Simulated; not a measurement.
# MgZnBH: results and run times by method

MgZnBH has 4 atoms, and is taken here as neutral and with spin multiplicity 3, which need not be its ground state. A run at the r²SCAN-D4/def2-SVP level (68 basis functions) finished in 6.3 s, on 1 thread of an Arm Neoverse V2.

Neighbour distances: Mg–Zn 2.75 Å, Mg–B 2.07 Å, Mg–H 1.78 Å. Single points, computed with an electronic-structure code. Settings: unrestricted. Each run used 1 thread of an Arm Neoverse V2.

| Method | Basis | Energy (hartree) | Wall time | Notes |
| --- | --- | --- | --- | --- |
| r²SCAN-D4 | def2-SVP (68 functions) | −2004.30717 | 6.3 s | no search from other starts |
| HF | STO-3G (33 functions) | −1979.28143 | 9.0 s |  |

No ratio is drawn from the two times, since the runs differ in settings. ⟨S²⟩ of the unrestricted determinant reaches 3.97, against 2.00 for a pure spin state.

The r²SCAN-D4/def2-SVP run was launched with `dft run input.yaml --threads 1 --pin off --max-ram 2610MiB --events-out events.jsonl --progress --plain --runs-dir runs`.

Each time is the wall time of a single run on a host shared with other jobs, which makes it rough. The times of the program are those of a development build of December 2026. Unless noted, its times include a search for a lower state from other starts. The results hold for the settings shown, and need not be converged.
